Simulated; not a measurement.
# Timings for AuHO2: PBE, HSE06 and more

The system is a periodic cell of composition AuHO2. A run at the HSE06 level (8 atoms, 4×4×4 k mesh) finished in 46 s, on 4 threads of an AMD EPYC 9R45 (Zen 5). Every run below took under a minute.

Cell: 8 atoms, space group P-1, edges of 4.039, 4.593 and 5.375 Å, angles of 91.3°, 90.6° and 113.2°, 11.45 Å³ per atom. Single points with forces, stress and bands on a path, run with an electronic-structure code. Settings: no spin polarisation. Hardware for each run: 4 threads of an AMD EPYC 9R45 (Zen 5).

| Method | Basis | k mesh | Gap (eV) | Pressure (GPa) | Largest force (eV/Å) | Wall time | Notes |
| --- | --- | --- | --- | --- | --- | --- | --- |
| PBE | PAW, 420 eV | 8×6×6 | 0.86 | 6.2 | 0.188 | 3.0 s |  |
| r²SCAN | PAW, 500 eV | 8×6×6 | 1.14 | 1.3 | 0.036 | 6.2 s | also fields on a grid |
| HSE06 | PAW, 420 eV | 4×4×4 | 2.55 | −0.8 | 0.334 | 46 s | also fields on a grid |
| PBE0 | PAW, 420 eV | 4×4×4 | 3.32 | −0.8 | 0.339 | 46 s |  |

No ratio to PBE is drawn for r²SCAN, HSE06 or PBE0, since the runs differ in settings.

Starting cell: 8 atoms, space group P-1, edges of 4.101, 4.653 and 5.427 Å, angles of 92.3°, 90.6° and 114.4°, 11.78 Å³ per atom. Relaxation of cell and atoms, computed with an electronic-structure code. Settings: plane waves to 500 eV with PAW; a 6×6×4 k mesh; no spin polarisation. r²SCAN+rVV10 took 43 s on 4 threads of an AMD EPYC 9R45 (Zen 5). Result: relaxed volume 11.45 Å³/atom, gap 1.15 eV.

The HSE06 run was launched with `dft run input.yaml --threads 4 --pin off --max-ram 5529MiB --backend cpu --events-out ev --progress --plain --runs-dir out`.

Times are wall-clock times, each measured once on a shared host, where other jobs can slow it. The program was a development build of December 2026, and later builds may differ in speed. Gaps are read on the k mesh, which can miss the band edges. Results belong to these settings; their convergence is not shown here.
